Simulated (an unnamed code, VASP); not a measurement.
The cost of calculations on Be3GeS4

The system is a crystal of composition Be3GeS4. A relaxation of cell and atoms at the r²SCAN+rVV10 level (8 atoms, 6×6×6 k mesh) needed 71 min in VASP, with 1 MPI rank on an Intel Xeon.

Starting cell: 8 atoms, space group I4/mmm, edges of 5.808 Å, angles of 130.1°, 130.1° and 73.2°, 13.98 Å³ per atom. Relaxation of cell and atoms, run with VASP 6.6.1. Settings: plane waves to 660 eV with PAW (Be, Ge_d, S); a 6×6×6 k mesh; no spin polarisation. r²SCAN+rVV10 took 71 min with 1 MPI rank on an Intel Xeon. Result: relaxed volume 14.31 Å³/atom, no gap.

The time of r²SCAN+rVV10 includes a first relaxation with PBE, which took 9.9 min.

Starting cell: 8 atoms, space group I4/mmm, edges of 6.668 Å, angles of 133.6°, 133.6° and 67.6°, 19.07 Å³ per atom. Relaxation of cell and atoms, computed with the unnamed code. Settings: plane waves to 420 eV with PAW; a 6×6×6 k mesh; no spin polarisation; PBEsol. Result: relaxed volume 13.98 Å³/atom, no gap.

Each step of the r²SCAN+rVV10 run was launched with:
    mpirun -np 1 vasp_std > vasp.out

Times are wall-clock times, each measured once on a host shared with other jobs, which makes it rough. Results belong to these settings; their convergence is not shown here.
